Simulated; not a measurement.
# C3H2FO: results and run times by method

C3H2FO (SMILES O=[C-]C=CF) has 7 atoms, and is taken here with a charge of −1 and with spin multiplicity 1. A run at the r²SCAN-D4/def2-SVPD level (122 basis functions) took 3.9 s, on 2 threads of an Intel Xeon at 2.5 GHz (Skylake/Cascade Lake).

Neighbour distances: C–F 1.45 Å, C–O 1.21 Å, C–C 1.30 to 1.49 Å, C–H 1.08 to 1.12 Å. Single points, run with an electronic-structure code. Each one ran with 2 threads of an Intel Xeon at 2.5 GHz (Skylake/Cascade Lake).
- r²SCAN-D4 (def2-SVPD, 122 functions; no search from other starts): 3.9 s; energy −290.15364 hartree, HOMO–LUMO gap 1.41 eV
- HF (STO-3G, 27 functions): 0.56 s; energy −284.93392 hartree

No cost ratio is given, since the runs differ in settings. The highest filled level lies above zero in at least one run, where the extra charge is then held only by the finite basis.

The r²SCAN-D4/def2-SVPD run was launched with `dft run input.yaml --threads 2 --pin off --max-ram 4350MiB --events-out events.jsonl --progress --plain --runs-dir runs`.

Times are wall-clock times, each measured once on a host shared with other jobs, which makes it rough. The program was a development build of December 2026, and later builds may differ in speed. Unless noted, its times include a search for a lower state from other starts. The results hold for the settings shown, and need not be converged.
